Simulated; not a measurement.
# What PBE and CCSD(T) cost for In2Cl6

In2Cl6 has 8 atoms, and is taken here as neutral and with spin multiplicity 1. A run at the CCSD(T)/def2-TZVPP level needed 89 s, on 8 threads of an Intel Xeon 6975P-C (Granite Rapids). Every run below took under five minutes.

Neighbour distances: In–Cl 2.32 to 2.53 Å. Single points, run with an electronic-structure code. Settings: def2-TZVPP; core potential. Each run used 8 threads of an Intel Xeon 6975P-C (Granite Rapids).

| Method | Energy (hartree) | Wall time | Notes |
| --- | --- | --- | --- |
| LDA | −3132.36703 | 1.8 s | also forces |
| PBE-D4 | −3140.79527 | 2.2 s | also forces |
| B97M-V | −3141.20672 | 6.1 s | also forces |
| r²SCAN-D4 | −3141.88142 | 3.9 s | also forces |
| B3LYP-D4 | −3142.14208 | 7.1 s | also forces |
| PBE0-D4 | −3141.01566 | 7.2 s | also forces |
| ωB97M-V | −3141.68434 | 11 s | also forces |
| B2PLYP | −3140.70427 | 7.1 s |  |
| MP2 | −3137.54576 | 5.7 s |  |
| CCSD(T) | −3137.68945 | 89 s |  |

With matching settings and hardware, r²SCAN-D4 took about 1.8 times as long as PBE-D4, and ωB97M-V about 5.0 times. No ratio to PBE-D4 is drawn for B2PLYP, MP2 or CCSD(T), since the runs differ in settings.

The CCSD(T) run was launched with `dft run input.yaml --threads 8 --pin off --max-ram 18432MiB --backend cpu --events-out ev --progress --plain --runs-dir out`.

Times are wall-clock times, each measured once on a host shared with other jobs, which makes it rough. The program was a development build of December 2026, and later builds may differ in speed. Unless noted, its times include a search for a lower state from other starts. The results hold for the settings shown, and need not be converged.
